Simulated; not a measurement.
# The cost of calculations on C3H8O2SSi

C3H8O2SSi (SMILES C=C(O[SiH2]O)SC) has 15 atoms, and is taken here as neutral and with spin multiplicity 1. A run at the r²SCAN-D4/def2-SVP level (146 basis functions) finished in 1.7 s, on 4 threads of an Arm Neoverse V2. Every run below took under ten seconds.

Neighbour distances include: C–S 1.79 to 1.82 Å, Si–O 1.61 to 1.64 Å, C–O 1.33 Å, C–C 1.32 Å. Single points, run with an electronic-structure code. Hardware for each run: 4 threads of an Arm Neoverse V2.
- r²SCAN-D4 (def2-SVP, 146 functions; no search from other starts): 1.7 s; energy −956.69090 hartree
- HF (STO-3G, 51 functions): 0.16 s; energy −943.33183 hartree

No ratio is drawn from the two times, since the runs differ in settings.

The r²SCAN-D4/def2-SVP run was launched with `dft run input.yaml --threads 4 --pin off --max-ram 7830MiB --events-out events.jsonl --progress --plain --runs-dir runs`.

Times are wall-clock times, each measured once on a host shared with other jobs, which makes it rough. The times of the program are those of a development build of December 2026. Unless noted, its times include a search for a lower state from other starts. Results belong to these settings; their convergence is not shown here.
